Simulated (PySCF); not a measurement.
How long does PBE0 take for C6N2?

C6N2 (SMILES N#CC#CC#CC#N) has 8 atoms, and is taken here as neutral and with spin multiplicity 1. A TDDFT calculation at the PBE0/def2-SVPD level (160 basis functions) finished in 9.9 s in PySCF, on 1 thread of an Arm Neoverse V2. Every run below took under a minute.

Neighbour distances: C–N 1.15 Å, C–C 1.22 to 1.35 Å. TDDFT calculations with polarisability, run with PySCF 2.14.0 (with in-house routines). Settings: def2-SVPD (160 functions); density fitting. Each one ran with 1 thread of an Arm Neoverse V2.

Method   Lowest singlet excitation (eV)  HOMO–LUMO gap (eV)  Wall time  Notes
PBE0     3.45                            5.13                9.9 s      6 singlets and 2 triplets
ωB97X-D  3.51                            8.43                11 s       6 singlets and 2 triplets

No ratio is drawn from the two times, since the runs differ in settings.

Each time is the wall time of a single run on a shared host, where other jobs can slow it. The results hold for the settings shown, and need not be converged.
